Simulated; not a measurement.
# How long does CCSD(T) take for InNH2BrCl?

InNH2BrCl (SMILES [NH2][In]([Cl])[Br]) has 6 atoms, and is taken here as neutral and with spin multiplicity 1. A run at the CCSD(T)/def2-TZVPP level (199 basis functions) needed 1.8 min, on 4 threads of an Arm Neoverse V2. Every run below took under five minutes.

Neighbour distances: In–Br 2.45 Å, In–Cl 2.31 Å, In–N 2.00 Å, N–H 1.01 Å. Single points, computed with an electronic-structure code. Settings: core potential. Each one ran with 4 threads of an Arm Neoverse V2.

| Method | Basis | Energy (hartree) | Correlation energy (hartree) | HOMO–LUMO gap (eV) | Dipole (D) | Wall time | Notes |
| --- | --- | --- | --- | --- | --- | --- | --- |
| LDA | def2-TZVPP (199 functions) | −3274.78906 | – | 3.58 | – | 1.1 s |  |
| revPBE-D4 | def2-TZVPP (199 functions) | −3280.34279 | – | 3.72 | – | 1.9 s |  |
| B97M-V | def2-TZVPP (199 functions) | −3280.01667 | – | 4.18 | – | 8.0 s |  |
| r²SCAN-D4 | def2-TZVPP (199 functions) | −3280.60496 | – | 4.18 | 2.82 | 4.7 s | also forces |
| HSE06-D4 | def2-TZVPP (199 functions) | −3280.09179 | – | 5.12 | – | 3.2 s |  |
| PBE0-D4 | def2-TZVPP (199 functions) | −3280.09910 | – | 5.89 | – | 2.8 s |  |
| r²SCANh-D4 | def2-TZVPP (199 functions) | −3280.58604 | – | 5.00 | – | 5.5 s |  |
| B2PLYP | def2-TZVPP (199 functions) | −3279.83849 | – | – | – | 5.0 s | 19 frozen orbitals |
| MP2 | def2-QZVPP (358 functions) | −3278.47159 | −1.49655 | – | – | 12 s | 19 frozen orbitals |
| RPA@PBE | def2-TZVPP (199 functions) | −3278.27989 | −1.43311 | – | – | 4.5 s | 19 frozen orbitals |
| CCSD(T) | def2-TZVPP (199 functions) | −3277.91621 | −1.00749 | – | – | 1.8 min | 19 frozen orbitals |

With matching settings and hardware, B2PLYP/def2-TZVPP took about 4.5 times as long as LDA/def2-TZVPP, RPA@PBE/def2-TZVPP about 4.1 times and CCSD(T)/def2-TZVPP about 96 times. No ratio to LDA/def2-TZVPP is drawn for r²SCAN-D4/def2-TZVPP or MP2/def2-QZVPP, since the runs differ in settings.

The CCSD(T)/def2-TZVPP run was launched with `dft run in.yaml --threads 4 --pin off --events-out ev --progress --plain --max-ram 10444MiB`.

Times are wall-clock times, each measured once on a host shared with other jobs, which makes it rough. The program was a development build of December 2026, and later builds may differ in speed. Unless noted, its times include a search for a lower state from other starts. The results hold for the settings shown, and need not be converged.
